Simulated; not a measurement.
Timings for Zn36NO35: PBE and r²SCAN

The system is a supercell of composition Zn36NO35. A run at the r²SCAN level (72 atoms, 2×2×2 shifted k mesh) needed 2.6 min, on 8 threads of an Intel Xeon Platinum 8559C (Emerald Rapids). Every run below took under five minutes.

Cell: 72 atoms, edges of 9.840, 9.840 and 10.588 Å, angles of 90°, 90° and 120°, 12.33 Å³ per atom. Single points with forces, run with an electronic-structure code. Settings: spin-polarised; total moment held. Each one ran with 8 threads of an Intel Xeon Platinum 8559C (Emerald Rapids).

Method  Basis                         k mesh         Gap (eV)  Largest force (eV/Å)  Net moment (μB)  Wall time  Notes
PBE     PAW (an earlier set), 420 eV  1×1×1          0.11      0.027                 1.00             6.7 s      started from an earlier run
r²SCAN  PAW (an earlier set), 500 eV  2×2×2 shifted  0.26      0.389                 1.00             2.6 min

No ratio is drawn from the two times, since the runs differ in settings.

The r²SCAN run was launched with:
    dft run input.yaml --threads 8 --pin off --max-ram 19783MiB --backend cpu --events-out ev --progress --plain --runs-dir out

Times are wall-clock times, each measured once on a host shared with other jobs, which makes it rough. The program was a development build of December 2026, and later builds may differ in speed. With spin, its times can include a search for a lower state. Gaps lie between the cell's highest filled and lowest empty level on the k mesh. The 1×1×1 mesh is coarse, and a denser one would cost more. The results hold for the settings shown, and need not be converged.
